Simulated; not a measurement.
Timings for LiSi63C63: PBE, HSE06 and more

The system is a supercell of composition LiSi63C63 with a charge of −1 per cell. A run at the HSE06 level (127 atoms, 1×1×1 shifted k mesh) took 19 s, on one NVIDIA H100 GPU and 4 threads of an AMD EPYC 7R13 (Zen 3), building on an earlier run. Every run below took under a minute.

Cell: 127 atoms, edges of 12.388 Å, angles of 60°, 10.58 Å³ per atom. Single points with forces, computed with an electronic-structure code. Settings: no spin polarisation. Hardware for each run: one NVIDIA H100 GPU and 4 threads of an AMD EPYC 7R13 (Zen 3).

Method  Basis                         k mesh         Gap (eV)  Largest force (eV/Å)  Wall time  Notes
PBE     PAW (an earlier set), 420 eV  2×2×2 shifted  0.93      0.147                 9.7 s      started from an earlier run; also populations and analysis of states
r²SCAN  PAW (an earlier set), 500 eV  2×2×2 shifted  1.20      0.214                 6.8 s
HSE06   PAW (an earlier set), 420 eV  1×1×1 shifted  1.78      0.268                 19 s       started from an earlier run; also populations and analysis of states

No ratio to PBE is drawn for r²SCAN or HSE06, since the runs differ in settings.

Each time is the wall time of a single run on a shared host, where other jobs can slow it. Other jobs may have used the GPU too. The times of the program are those of a development build of December 2026. Gaps lie between the cell's highest filled and lowest empty level on the k mesh. The results hold for the settings shown, and need not be converged.
